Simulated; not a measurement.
# How long does CCSD(T) take for SnH2O2Cl?

SnH2O2Cl has 6 atoms, and is taken here with a charge of −1 and with spin multiplicity 1. A run at the CCSD(T)/def2-SVP level (82 basis functions) finished in 8.4 s, on 1 thread of an Arm Neoverse V2.

Neighbour distances: Sn–Cl 2.60 Å, Sn–O 2.07 to 2.08 Å, O–H 0.97 Å. Single points, run with an electronic-structure code. Settings: def2-SVP (82 functions); core potential. Each run used 1 thread of an Arm Neoverse V2.

| Method | Energy (hartree) | Correlation energy (hartree) | Wall time | Notes |
| --- | --- | --- | --- | --- |
| BLYP | −825.95567 | – | 1.9 s |  |
| PBE | −825.69170 | – | 1.6 s |  |
| r²SCAN | −826.02083 | – | 4.5 s |  |
| HF | −823.60200 | – | 0.89 s |  |
| B3LYP | −826.12624 | – | 2.5 s |  |
| PBE0-D4 | −825.73854 | – | 2.8 s |  |
| ωB97M-V | −825.92364 | – | 13 s |  |
| B2PLYP | −825.48435 | – | 4.5 s | 11 frozen orbitals |
| MP2 | −824.21981 | −0.61781 | 1.2 s | 11 frozen orbitals |
| RPA@PBE | −824.50391 | −0.95554 | 3.6 s | 11 frozen orbitals |
| CCSD(T) | −824.26093 | −0.65893 | 8.4 s | 11 frozen orbitals |

With matching settings and hardware, B2PLYP took about 2.8 times as long as PBE, MP2 about 0.77 times and RPA@PBE about 2.3 times. A ratio under one can come from fewer iterations or a quieter host. No ratio to PBE is drawn for CCSD(T), since the runs differ in settings. MP2 gives 94 % of the correlation energy of CCSD(T).

The CCSD(T) run was launched with `dft run molecule.yaml --threads 1 --pin off --max-ram 3480MiB --events-out events.jsonl --progress --plain --runs-dir runs`.

Each time is the wall time of a single run on a host shared with other jobs, which makes it rough. The program was a development build of December 2026, and later builds may differ in speed. Unless noted, its times include a search for a lower state from other starts. The results hold for the settings shown, and need not be converged.
